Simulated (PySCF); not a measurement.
# What ωB97X and PBE0 cost for C6H11NO

C6H11NO (SMILES CC(C)C=CC(N)=O) has 19 atoms, and is taken here as neutral and with spin multiplicity 1. A TDDFT calculation at the PBE0/def2-SVPD level (251 basis functions) needed 47 s in PySCF, on 1 thread of an Arm Neoverse V1. Every run below took under a minute.

Neighbour distances include: C–O 1.21 Å, C–N 1.36 Å, C–C 1.33 to 1.53 Å, N–H 1.00 to 1.01 Å. TDDFT calculations with polarisability, run with PySCF 2.14.0 (with in-house routines). Settings: density fitting. Each one ran with 1 thread of an Arm Neoverse V1.
- PBE0 (def2-SVPD, 251 functions; 6 singlets and 2 triplets): 47 s; lowest singlet excitation 4.71 eV, HOMO–LUMO gap 6.47 eV
- ωB97X (pcseg-1, 167 functions; 6 singlets and 5 triplets): 37 s; lowest singlet excitation 5.17 eV, HOMO–LUMO gap 11.20 eV

No cost ratio is given, since the runs differ in settings.

Each time is the wall time of a single run on a shared host, where other jobs can slow it. The results hold for the settings shown, and need not be converged.
